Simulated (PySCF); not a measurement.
# C5H7FS: results and run times by method

C5H7FS (SMILES FC1C2CC(S)C12) has 14 atoms, and is taken here as neutral and with spin multiplicity 1. An NMR calculation at the PBE0/pcSseg-1 level (161 basis functions) finished in 18 s in PySCF, on 1 thread of an Arm Neoverse V1. Every run below took under a minute.

Neighbour distances include: C–S 1.82 Å, C–F 1.36 Å, C–C 1.49 to 1.54 Å, S–H 1.33 Å. NMR calculations with field gradients, run with PySCF 2.14.0 (with in-house routines). Settings: pcSseg-1 (161 functions); density fitting. Each run used 1 thread of an Arm Neoverse V1.

| Method | Mean C shielding (ppm) | Mean H shielding (ppm) | HOMO–LUMO gap (eV) | Wall time | Notes |
| --- | --- | --- | --- | --- | --- |
| HCTH407 | 142.4 | 28.72 | 5.64 | 16 s | continuum solvent, tetrahydrofuran |
| PBE0 | 147.2 | 28.96 | 7.59 | 18 s |  |

No cost ratio is given, since the runs differ in settings.

Each time is the wall time of a single run on a host shared with other jobs, which makes it rough. The results hold for the settings shown, and need not be converged.
